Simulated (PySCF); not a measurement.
# C6H14Si at 2 levels of theory: results, times and hardware

C6H14Si (SMILES [SiH3]C1CCCCC1) has 21 atoms, and is taken here as neutral and with spin multiplicity 1. An NMR calculation at the PBE0/pcSseg-1 level (196 basis functions) took 30 s in PySCF, on 1 thread of an Arm Neoverse V1. Every run below took under a minute.

Neighbour distances: Si–C 1.89 Å, C–C 1.52 to 1.53 Å, Si–H 1.50 Å, C–H 1.10 to 1.11 Å. NMR calculation with field gradients, computed with PySCF 2.14.0 (with in-house routines). Settings: pcSseg-1 (196 functions); density fitting. PBE0 took 30 s on 1 thread of an Arm Neoverse V1. Result: mean C shielding 155.5 ppm, mean H shielding 29.44 ppm, HOMO–LUMO gap 8.77 eV.

Another geometry was used too. Neighbour distances: Si–C 1.91 Å, C–C 1.53 Å, Si–H 1.46 Å, C–H 1.09 to 1.10 Å. NMR calculation, run with PySCF 2.14.0 (with in-house routines). Settings: pcSseg-1 (196 functions); density fitting; continuum solvent, methanol. BP86 took 37 s on 1 thread of an Intel Xeon Platinum 8175M (Skylake). Result: mean C shielding 149.1 ppm, mean H shielding 29.67 ppm, HOMO–LUMO gap 6.61 eV.

Times are wall-clock times, each measured once on a shared host, where other jobs can slow it. Results belong to these settings; their convergence is not shown here.
